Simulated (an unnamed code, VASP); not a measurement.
# Rb2Se3I: results and run times by method

The system is a crystal of composition Rb2Se3I. A run at the r²SCAN level (6 atoms, 8×8×4 k mesh) needed 3.3 min in the unnamed code, on 1 thread of an Arm Neoverse V1.

Starting cell: 6 atoms, space group Cm, edges of 6.178, 6.178 and 10.074 Å, angles of 104.6°, 104.6° and 45.5°, 43.97 Å³ per atom. Relaxation of cell and atoms, run with VASP 6.6.1. Settings: plane waves to 500 eV with PAW (I, Rb_sv, Se); an 8×8×4 k mesh; no spin polarisation; PBE. Result: relaxed volume 43.91 Å³/atom, no gap.

Another cell: 6 atoms, space group Cm, edges of 6.190, 6.190 and 10.149 Å, angles of 103.4°, 103.4° and 44.2°, 43.77 Å³ per atom. Single point with forces and stress, run with the unnamed code. Settings: plane waves to 500 eV with PAW; an 8×8×4 k mesh; no spin polarisation. r²SCAN took 3.3 min on 1 thread of an Arm Neoverse V1. Result: no gap, pressure −0.6 GPa, largest force 0.106 eV/Å.

The r²SCAN run was launched with `dft run input.yaml --threads 1 --pin off --max-ram 2560MiB --backend cpu --events-out ev --progress --plain --runs-dir out`.

Each time is the wall time of a single run on a shared host, where other jobs can slow it. The times of the unnamed code are those of a development build of December 2026. The results hold for the settings shown, and need not be converged.
